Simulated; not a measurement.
# Timings for Sr2SnS3: PBE and r²SCAN

The system is a crystal of composition Sr2SnS3. A run at the r²SCAN level (6 atoms, 8×8×8 k mesh) finished in 17 s, on 2 threads of an Arm Neoverse V2. Every run below took under a minute.

Cell: 6 atoms, space group I4/mmm, edges of 9.468 Å, angles of 154.2°, 154.2° and 36.8°, 26.71 Å³ per atom. Single points with forces, stress and bands on a path, run with an electronic-structure code. Settings: an 8×8×8 k mesh; no spin polarisation. Hardware for each run: 2 threads of an Arm Neoverse V2.

| Method | Basis | Gap (eV) | Pressure (GPa) | Largest force (eV/Å) | Wall time |
| --- | --- | --- | --- | --- | --- |
| PBE | PAW, 420 eV | 0.75 | 0.5 | 0.019 | 8.4 s |
| r²SCAN | PAW, 500 eV | 0.88 | 0.0 | 0.004 | 17 s |

No ratio is drawn from the two times, since the runs differ in settings.

The r²SCAN run was launched with `dft run input.yaml --threads 2 --pin off --max-ram 3686MiB --backend cpu --events-out ev --progress --plain --runs-dir out`.

Each time is the wall time of a single run on a host shared with other jobs, which makes it rough. The times of the program are those of a development build of December 2026. Gaps are read on the k mesh, which can miss the band edges. The results hold for the settings shown, and need not be converged.
